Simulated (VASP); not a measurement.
# What PBE and r²SCAN cost for Sn2As2Te

The system is a crystal of composition Sn2As2Te. A run at the r²SCAN level (5 atoms, 12×12×4 k mesh) finished in 13 min in VASP, with 1 MPI rank on an AMD EPYC (Zen 5).

Cell: 5 atoms, space group P3m1, edges of 4.091, 4.091 and 9.175 Å, angles of 90°, 90° and 120°, 26.60 Å³ per atom. Single points with forces and stress, run with VASP 6.6.1. Settings: a 12×12×4 k mesh; no spin polarisation. Each run used 1 MPI rank on an AMD EPYC (Zen 5).

| Method | Basis | Gap (eV) | Pressure (GPa) | Largest force (eV/Å) | Wall time | Notes |
| --- | --- | --- | --- | --- | --- | --- |
| PBE | PAW (As, Sn_d, Te), 500 eV | none | 0.0 | 0.012 | 2.4 min | also fields on a grid |
| r²SCAN | PAW (As, Sn_d, Te), 550 eV | none | −1.6 | 0.352 | 13 min |  |

No cost ratio is given, since the runs differ in settings. The time of r²SCAN includes a first step with PBE, which took 2.8 min.

Each step of the r²SCAN run was launched with `mpirun -np 1 vasp_std > vasp.out`.

Each time is the wall time of a single run on a shared host, where other jobs can slow it. The results hold for the settings shown, and need not be converged.
